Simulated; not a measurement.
# C2H3CuO at 4 levels of theory: results, times and hardware

C2H3CuO has 7 atoms, and is taken here as neutral and with spin multiplicity 3, which need not be its ground state. A run at the PBE0-D4/def2-TZVP level (156 basis functions) needed 32 s, on 4 threads of an Arm Neoverse V1. Every run below took under a minute.

Neighbour distances: Cu–C 1.82 to 1.92 Å, C–O 1.15 Å, C–H 1.11 Å. Single points, computed with an electronic-structure code. Settings: unrestricted; no search from other starts. Each one ran with 4 threads of an Arm Neoverse V1.
- PBE-D4 (def2-TZVP, 156 functions; started from an earlier run): 9.5 s; energy −1793.29579 hartree
- r²SCAN-D4 (def2-TZVP, 156 functions; started from an earlier run): 28 s; energy −1793.62343 hartree
- PBE0-D4 (def2-TZVP, 156 functions): 32 s; energy −1793.28967 hartree
- PBE0-DH (6-31G, 60 functions; 8 frozen orbitals; also forces): 23 s; energy −1792.73277 hartree

No ratio to PBE-D4/def2-TZVP is drawn for r²SCAN-D4/def2-TZVP, PBE0-D4/def2-TZVP or PBE0-DH/6-31G, because of different settings or a start from an earlier run.

The PBE0-D4/def2-TZVP run was launched with `dft run in.yaml --threads 4 --pin off --events-out ev --progress --plain --max-ram 3916MiB`.

Times are wall-clock times, each measured once on a host shared with other jobs, which makes it rough. The program was a development build of December 2026, and later builds may differ in speed. Results belong to these settings; their convergence is not shown here.
